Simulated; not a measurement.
# Timings for C3HF2NSe: r²SCAN, CCSD(T) and more

C3HF2NSe (SMILES Fc1c[se]nc1F) has 8 atoms, and is taken here as neutral and with spin multiplicity 1. A run at the CCSD(T)/def2-SVP level (121 basis functions) took 34 s, on 2 threads of an Intel Xeon at 2.7 GHz. Every run below took under a minute.

Neighbour distances include: N–Se 1.83 Å, C–Se 1.87 Å, C–F 1.33 Å, C–N 1.29 Å. Single points, run with an electronic-structure code. Each run used 2 threads of an Intel Xeon at 2.7 GHz.

| Method | Basis | Energy (hartree) | Correlation energy (hartree) | Wall time | Notes |
| --- | --- | --- | --- | --- | --- |
| MP2 | def2-TZVPP (248 functions) | −2768.87597 | −1.42290 | 18 s | 15 frozen orbitals |
| CCSD(T) | def2-SVP (121 functions) | −2767.89717 | −1.19475 | 34 s | 15 frozen orbitals |

No cost ratio is given, since the runs differ in settings.

Another geometry was used too. Neighbour distances include: N–Se 1.77 Å, C–Se 1.84 Å, C–F 1.32 to 1.33 Å, C–N 1.30 Å. Single point, computed with an electronic-structure code. Settings: def2-SVP (121 functions); no search from other starts. r²SCAN-D4 took 2.1 s on 2 threads of an Intel Xeon at 2.7 GHz. Result: energy −2770.11417 hartree.

The CCSD(T)/def2-SVP run was launched with `dft run input.yaml --threads 2 --pin off --max-ram 4350MiB --events-out events.jsonl --progress --plain --runs-dir runs`.

Each time is the wall time of a single run on a shared host, where other jobs can slow it. The times of the program are those of a development build of December 2026. Unless noted, its times include a search for a lower state from other starts. Results belong to these settings; their convergence is not shown here.
